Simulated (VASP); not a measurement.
# How long does HSE06 take for CaCdGa?

The system is a crystal of composition CaCdGa. A run at the HSE06 level (6 atoms, 3×3×1 k mesh) needed 8.3 min in VASP, with 1 MPI rank on an Intel Xeon Platinum 8259CL (Cascade Lake). Every run below took under ten minutes.

Cell: 6 atoms, space group P4/nmm, edges of 4.509, 4.509 and 7.703 Å, angles of 90°, 26.10 Å³ per atom. Single point with forces, stress and fields on a grid, run with VASP 6.6.1. Settings: plane waves to 400 eV with PAW (Ca_sv, Cd, Ga_d); a 3×3×1 k mesh; no spin polarisation. HSE06 took 8.3 min with 1 MPI rank on an Intel Xeon Platinum 8259CL (Cascade Lake). Result: no gap, pressure −1.5 GPa, largest force 1.116 eV/Å.

The forces show that the atoms are well away from equilibrium. The time of HSE06 includes a first step with PBE, which took 19 s.

Another cell: 6 atoms, space group P4/nmm, edges of 4.004, 4.004 and 7.157 Å, angles of 90°, 19.12 Å³ per atom. Single point with forces and stress, computed with VASP 6.6.1. Settings: plane waves to 520 eV with PAW (Ca_sv, Cd, Ga_d); an 8×8×5 k mesh; no spin polarisation. PBE took 5.3 min with 1 MPI rank on an AMD EPYC 9R45 (Zen 5). Result: no gap, pressure 20.5 GPa, largest force 0.030 eV/Å.

Each step of the HSE06 run was launched with `mpirun -np 1 vasp_std > vasp.out`.

Each time is the wall time of a single run on a shared host, where other jobs can slow it. The 3×3×1 mesh is coarse, and a denser one would cost more. Results belong to these settings; their convergence is not shown here.
